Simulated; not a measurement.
# InSiH4OCl3: results and run times by method

InSiH4OCl3 (SMILES [SiH3][OH+][In-]([Cl])([Cl])[Cl]) has 10 atoms, and is taken here as neutral and with spin multiplicity 3, which need not be its ground state. A run at the PBE0/def2-SVPD level (192 basis functions) took 3.2 min, on 2 threads of an Intel Xeon Platinum 8375C (Ice Lake). Every run below took under five minutes.

Neighbour distances include: In–Cl 2.33 to 2.35 Å, In–O 2.27 Å, Si–O 1.72 Å, Si–H 1.48 to 1.49 Å. Single point, computed with an electronic-structure code. Settings: def2-SVPD (192 functions); unrestricted; core potential. PBE0 took 3.2 min on 2 threads of an Intel Xeon Platinum 8375C (Ice Lake). Result: energy −1936.65577 hartree.

Another geometry was used too. Neighbour distances include: In–Cl 2.30 to 2.31 Å, In–O 2.45 Å, Si–O 1.66 Å, Si–H 1.46 Å. Single point, computed with an electronic-structure code. Settings: def2-SVP (132 functions); unrestricted; no search from other starts; core potential. r²SCAN-D4 took 11 s on 2 threads of an Intel Xeon Platinum 8375C (Ice Lake). Result: energy −1937.20803 hartree.

The PBE0/def2-SVPD run was launched with `dft run input.yaml --threads 2 --pin off --max-ram 6090MiB --events-out events.jsonl --progress --plain --runs-dir runs`.

Each time is the wall time of a single run on a shared host, where other jobs can slow it. The program was a development build of December 2026, and later builds may differ in speed. Unless noted, its times include a search for a lower state from other starts. The results hold for the settings shown, and need not be converged.
